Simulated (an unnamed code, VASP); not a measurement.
# How long does HSE06 take for Ta2P?

The system is a crystal of composition Ta2P. A run at the HSE06+SOC level (3 atoms, 4×4×2 k mesh) needed 80 s in the unnamed code, on 2 threads of an Arm Neoverse V2.

Cell: 3 atoms, space group P-3m1, edges of 3.352, 3.352 and 5.339 Å, angles of 90°, 90° and 120°, 17.32 Å³ per atom. Single point with forces, stress, DOS, Bader charges, populations and fields on a grid, run with the unnamed code. Settings: plane waves to 420 eV with fully relativistic PAW; a 4×4×2 k mesh; noncollinear spin. HSE06+SOC took 80 s on 2 threads of an Arm Neoverse V2. Result: no gap, pressure 3.1 GPa, largest force 1.990 eV/Å.

The forces show that the atoms are well away from equilibrium.

Another cell: 3 atoms, space group P-3m1, edges of 3.348, 3.348 and 5.332 Å, angles of 90°, 90° and 120°, 17.25 Å³ per atom. Single point with forces, stress and fields on a grid, computed with VASP 6.6.1. Settings: plane waves to 520 eV with PAW (P, Ta_pv); a 12×12×7 k mesh; no spin polarisation; r²SCAN. Result: no gap, pressure 6.1 GPa, largest force 2.551 eV/Å.

The forces show that the atoms are well away from equilibrium.

The HSE06+SOC run was launched with `dft run input.yaml --threads 2 --pin off --max-ram 5120MiB --backend cpu --events-out ev --progress --plain --runs-dir out`.

Times are wall-clock times, each measured once on a shared host, where other jobs can slow it. The unnamed code was a development build of December 2026, and later builds may differ in speed. With spin, its times can include a search for a lower state. The 4×4×2 mesh is coarse, and a denser one would cost more. Results belong to these settings; their convergence is not shown here.
